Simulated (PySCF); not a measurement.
# Timings for C2H6O2Yb: M06-L and TPSSh

C2H6O2Yb has 11 atoms, and is taken here as neutral and with spin multiplicity 1. A run at the TPSSh level (117 basis functions) finished in 12 s in PySCF, on 2 threads of an Arm Neoverse V1, building on an earlier run.

Neighbour distances: Yb–O 2.13 Å, C–O 1.37 Å, C–H 1.11 Å. Single points with forces, run with PySCF 2.14.0. Settings: Yb lcecp-0-SVP with ECP60, O def2-SVP, C def2-SVP, H def2-SVP (117 functions); density fitting; 14 f electrons in the core, outside the multiplicity; started from an earlier run. Hardware for each run: 2 threads of an Arm Neoverse V1.

| Method | Energy (hartree) | HOMO–LUMO gap (eV) | Dipole (D) | Wall time |
| --- | --- | --- | --- | --- |
| M06-L | −263.13792 | 3.43 | 2.91 | 13 s |
| TPSSh | −263.15356 | 3.49 | 2.78 | 12 s |

No ratio is drawn from the two times, because of a start from an earlier run.

The TPSSh run was launched with `OMP_NUM_THREADS=2 python run.py`.

Times are wall-clock times, each measured once on a shared host, where other jobs can slow it. Results belong to these settings; their convergence is not shown here.
